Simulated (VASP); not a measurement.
# Ru4Al3B2 at 3 levels of theory: results, times and hardware

The system is a crystal of composition Ru4Al3B2. A run at the r²SCAN level (18 atoms, 4×4×12 k mesh) finished in 45 min in VASP, with 1 MPI rank on an Intel Xeon.

Cell: 18 atoms, space group P4/mmm, edges of 8.482, 8.482 and 2.931 Å, angles of 90°, 11.72 Å³ per atom. Single points with forces and stress, run with VASP 6.6.1. Settings: no spin polarisation.
- PBE (plane waves to 520 eV with PAW (Al, B, Ru_pv); 4×4×11 mesh; also field gradients): 10 min with 1 MPI rank on an AMD EPYC 9R45 (Zen 5); no gap, pressure 4.3 GPa, largest force 0.217 eV/Å
- PBEsol (plane waves to 500 eV with PAW (Al, B, Ru_pv); 4×4×12 mesh): 9.7 min with 1 MPI rank on an Intel Xeon (Emerald Rapids); no gap, pressure −2.0 GPa, largest force 0.075 eV/Å
- r²SCAN (plane waves to 550 eV with PAW (Al, B, Ru_pv); 4×4×12 mesh; also fields on a grid): 45 min with 1 MPI rank on an Intel Xeon; no gap, pressure 0.0 GPa, largest force 0.024 eV/Å

No ratio to PBE is drawn for r²SCAN, since the runs differ in hardware and settings. The time of r²SCAN includes a first step with PBE, which took 14 min.

Each step of the r²SCAN run was launched with `mpirun -np 1 vasp_std > vasp.out`.

Each time is the wall time of a single run on a host shared with other jobs, which makes it rough. The results hold for the settings shown, and need not be converged.
